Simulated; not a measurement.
# C4H7FO3Si: results and run times by method

C4H7FO3Si (SMILES CCC1O[SiH](F)OC1=O) has 16 atoms, and is taken here as neutral and with spin multiplicity 1. A run at the CCSD(T)/def2-SVP level (165 basis functions) took 90 s, on 4 threads of an Arm Neoverse V1.

Neighbour distances include: Si–F 1.62 Å, Si–O 1.67 to 1.70 Å, C–O 1.20 to 1.44 Å, C–C 1.53 to 1.55 Å. Single points, run with an electronic-structure code. Hardware for each run: 4 threads of an Arm Neoverse V1.
- PBE0 (def2-SVPD, 252 functions; also forces): 11 s; energy −770.74686 hartree, HOMO–LUMO gap 7.81 eV, dipole 2.98 D
- MP2 (def2-TZVPP, 388 functions; 13 frozen orbitals): 16 s; energy −770.61519 hartree, correlation energy −1.71793 hartree
- CCSD(T) (def2-SVP, 165 functions; 13 frozen orbitals): 90 s; energy −769.66013 hartree, correlation energy −1.45648 hartree

No ratio to PBE0/def2-SVPD is drawn for MP2/def2-TZVPP or CCSD(T)/def2-SVP, since the runs differ in settings.

Another geometry was used too. Neighbour distances include: Si–F 1.59 Å, Si–O 1.62 to 1.65 Å, C–O 1.19 to 1.41 Å, C–C 1.52 to 1.53 Å. Single point, computed with an electronic-structure code. Settings: def2-SVP (165 functions); no search from other starts. r²SCAN-D4 took 2.9 s on 4 threads of an Arm Neoverse V1. Result: energy −771.07904 hartree.

The CCSD(T)/def2-SVP run was launched with `dft run input.yaml --threads 4 --pin off --max-ram 7830MiB --events-out events.jsonl --progress --plain --runs-dir runs`.

Each time is the wall time of a single run on a host shared with other jobs, which makes it rough. The times of the program are those of a development build of December 2026. Unless noted, its times include a search for a lower state from other starts. Results belong to these settings; their convergence is not shown here.
